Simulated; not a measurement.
# C2H7FGeO: results and run times by method

C2H7FGeO (SMILES CO[CH2][GeH2][F]) has 12 atoms, and is taken here as neutral and with spin multiplicity 1. A run at the CCSD(T)/def2-SVP level (123 basis functions) needed 22 s, on 2 threads of an Arm Neoverse V2. Every run below took under a minute.

Neighbour distances include: Ge–F 1.76 Å, Ge–C 1.98 Å, C–O 1.40 to 1.41 Å, Ge–H 1.54 to 1.55 Å. Single points, computed with an electronic-structure code. Each one ran with 2 threads of an Arm Neoverse V2.

| Method | Basis | Energy (hartree) | Correlation energy (hartree) | Wall time | Notes |
| --- | --- | --- | --- | --- | --- |
| MP2 | def2-TZVPP (270 functions) | −2330.69168 | −1.09619 | 7.2 s | 13 frozen orbitals |
| CCSD(T) | def2-SVP (123 functions) | −2329.97095 | −0.94894 | 22 s | 13 frozen orbitals |

No ratio is drawn from the two times, since the runs differ in settings.

Another geometry was used too. Neighbour distances include: Ge–F 1.75 Å, Ge–C 1.99 Å, C–O 1.41 Å, Ge–H 1.50 to 1.51 Å. Single point, computed with an electronic-structure code. Settings: def2-SVP (123 functions); no search from other starts. r²SCAN-D4 took 1.9 s on 2 threads of an Arm Neoverse V2. Result: energy −2331.90029 hartree.

The CCSD(T)/def2-SVP run was launched with `dft run input.yaml --threads 2 --pin off --max-ram 4350MiB --events-out events.jsonl --progress --plain --runs-dir runs`.

Each time is the wall time of a single run on a shared host, where other jobs can slow it. The program was a development build of December 2026, and later builds may differ in speed. Unless noted, its times include a search for a lower state from other starts. Results belong to these settings; their convergence is not shown here.
